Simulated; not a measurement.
The cost of calculations on C2H14NO3Si3Ta

C2H14NO3Si3Ta has 24 atoms, and is taken here with a charge of −1 and with spin multiplicity 2. A run at the PBE0-D4/def2-TZVP level (421 basis functions) finished in 6.5 s, on one NVIDIA H100 GPU and 2 threads of an AMD EPYC 7R13 (Zen 3).

Neighbour distances include: Ta–Si 3.49 to 3.50 Å, Ta–O 1.93 Å, Ta–N 1.78 Å, Si–O 1.67 Å. Single points, computed with an electronic-structure code. Settings: def2-TZVP (421 functions); unrestricted; no search from other starts; density fitting; core potential. Each one ran with one NVIDIA H100 GPU and 2 threads of an AMD EPYC 7R13 (Zen 3).

Method     Energy (hartree)  Wall time  Notes
BLYP-D4    −1290.97884       4.8 s      started from an earlier run
PBE-D4     −1290.23043       6.0 s      started from an earlier run
r²SCAN-D4  −1290.82150       8.5 s      started from an earlier run
PBE0-D4    −1290.27115       6.5 s
ωB97M-V    −1290.73487       13 s       started from an earlier run

No ratio to PBE-D4 is drawn for r²SCAN-D4, PBE0-D4 or ωB97M-V, because of different settings or a start from an earlier run. The highest filled level lies above zero in at least one run, where the extra charge is then held only by the finite basis. A busy host probably lengthened these runs.

The PBE0-D4 run was launched with:
    dft run in.yaml --threads 2 --pin off --events-out ev --progress --plain --max-ram 22528MiB --backend cuda --devices 0, --max-vram 18GiB

Times are wall-clock times, each measured once on a host shared with other jobs, which makes it rough. Other jobs may have used the GPU too. The program was a development build of December 2026, and later builds may differ in speed. Results belong to these settings; their convergence is not shown here.
